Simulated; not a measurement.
# How long does r²SCAN take for Cu34Si?

The system is a supercell of composition Cu34Si. A run at the r²SCAN level (35 atoms, 3×3×2 k mesh) finished in 5.6 s, on one NVIDIA H100 GPU and 2 threads of an AMD EPYC 7R13 (Zen 3).

Cell: 35 atoms, edges of 7.701, 7.701 and 10.268 Å, angles of 60°, 12.30 Å³ per atom. Single points with forces, run with an electronic-structure code. Settings: a 3×3×2 k mesh; no spin polarisation. Hardware for each run: one NVIDIA H100 GPU and 2 threads of an AMD EPYC 7R13 (Zen 3).

| Method | Basis | Gap (eV) | Largest force (eV/Å) | Wall time |
| --- | --- | --- | --- | --- |
| LDA | PAW (an earlier set), 420 eV | none | 0.134 | 5.8 s |
| PBEsol | PAW (an earlier set), 420 eV | none | 0.078 | 4.2 s |
| r²SCAN | PAW (an earlier set), 500 eV | none | 0.067 | 5.6 s |

No ratio to LDA is drawn for r²SCAN, since the runs differ in settings.

Times are wall-clock times, each measured once on a shared host, where other jobs can slow it. Other jobs may have used the GPU too. The times of the program are those of a development build of December 2026. Results belong to these settings; their convergence is not shown here.
